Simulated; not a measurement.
# C5H7BO: results and run times by method

C5H7BO (SMILES BC=CC(=C)C=O) has 14 atoms, and is taken here as neutral and with spin multiplicity 1. A run at the r²SCAN-D4/def2-SVP level (133 basis functions) finished in 4.2 s, on 2 threads of an Intel Xeon at 2.5 GHz (Skylake/Cascade Lake). Every run below took under ten seconds.

Neighbour distances include: C–O 1.19 Å, C–C 1.34 to 1.46 Å, B–C 1.56 Å, C–H 1.08 to 1.15 Å. Single points, computed with an electronic-structure code. Each one ran with 2 threads of an Intel Xeon at 2.5 GHz (Skylake/Cascade Lake).

| Method | Basis | Energy (hartree) | HOMO–LUMO gap (eV) | Wall time | Notes |
| --- | --- | --- | --- | --- | --- |
| r²SCAN-D4 | def2-SVP (133 functions) | −294.34212 | 2.85 | 4.2 s | no search from other starts |
| HF | STO-3G (42 functions) | −289.17146 | – | 0.73 s |  |

No cost ratio is given, since the runs differ in settings.

The r²SCAN-D4/def2-SVP run was launched with `dft run input.yaml --threads 2 --pin off --max-ram 5220MiB --events-out events.jsonl --progress --plain --runs-dir runs`.

Each time is the wall time of a single run on a shared host, where other jobs can slow it. The times of the program are those of a development build of December 2026. Unless noted, its times include a search for a lower state from other starts. The results hold for the settings shown, and need not be converged.
